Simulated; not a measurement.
# AlH5O4 at 2 levels of theory: results, times and hardware

AlH5O4 has 10 atoms, and is taken here with a charge of +1 and with spin multiplicity 2. A run at the PBE0-DH/def2-TZVPD level (248 basis functions) needed 66 s, on 4 threads of an Arm Neoverse V1. Every run below took under five minutes.

Neighbour distances: Al–O 1.71 to 1.98 Å, O–H 0.96 to 0.97 Å. Single point, run with an electronic-structure code. Settings: def2-TZVPD (248 functions); unrestricted. PBE0 took 22 s on 2 threads of an Arm Neoverse V2. Result: energy −545.87347 hartree.

Another geometry was used too. Neighbour distances: Al–O 1.71 to 1.97 Å, O–H 0.95 to 0.97 Å. Single point with forces, computed with an electronic-structure code. Settings: def2-TZVPD (248 functions); unrestricted. PBE0-DH (9 frozen orbitals) took 66 s on 4 threads of an Arm Neoverse V1. Result: energy −545.83490 hartree.

The PBE0-DH run was launched with `dft run in.yaml --threads 4 --pin off --events-out ev --progress --plain --max-ram 10444MiB`.

Each time is the wall time of a single run on a host shared with other jobs, which makes it rough. The program was a development build of December 2026, and later builds may differ in speed. Unless noted, its times include a search for a lower state from other starts. Results belong to these settings; their convergence is not shown here.
